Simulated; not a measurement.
# CHOSi at 6 levels of theory: results, times and hardware

CHOSi (SMILES [C+]#[Si]O) has 4 atoms, and is taken here with a charge of +1 and with spin multiplicity 1. A run at the CCSD(T)/def2-TZVPP level (118 basis functions) needed 28 s, on 2 threads of an AMD EPYC 7B13 (Zen 3). Every run below took under a minute.

Neighbour distances: Si–O 1.56 Å, Si–C 1.86 Å, O–H 0.97 Å. Single points, computed with an electronic-structure code. Settings: def2-TZVPP (118 functions). Each run used 2 threads of an AMD EPYC 7B13 (Zen 3).
- PBE-D4: 1.6 s; energy −402.66701 hartree
- r²SCAN-D4: 4.1 s; energy −402.84365 hartree
- B3LYP-D4: 2.3 s; energy −402.96049 hartree
- PBE0-D4: 2.2 s; energy −402.68054 hartree, HOMO–LUMO gap 1.93 eV
- ωB97M-V: 8.5 s; energy −402.88930 hartree
- CCSD(T) (7 frozen orbitals): 28 s; energy −402.28890 hartree, correlation energy −0.49964 hartree

With matching settings and hardware, r²SCAN-D4 took about 2.6 times as long as PBE-D4, ωB97M-V about 5.3 times and CCSD(T) about 17 times.

The CCSD(T) run was launched with `dft run in.yaml --threads 2 --pin off --events-out ev --progress --plain --max-ram 4352MiB`.

Times are wall-clock times, each measured once on a shared host, where other jobs can slow it. The program was a development build of December 2026, and later builds may differ in speed. Unless noted, its times include a search for a lower state from other starts. Results belong to these settings; their convergence is not shown here.
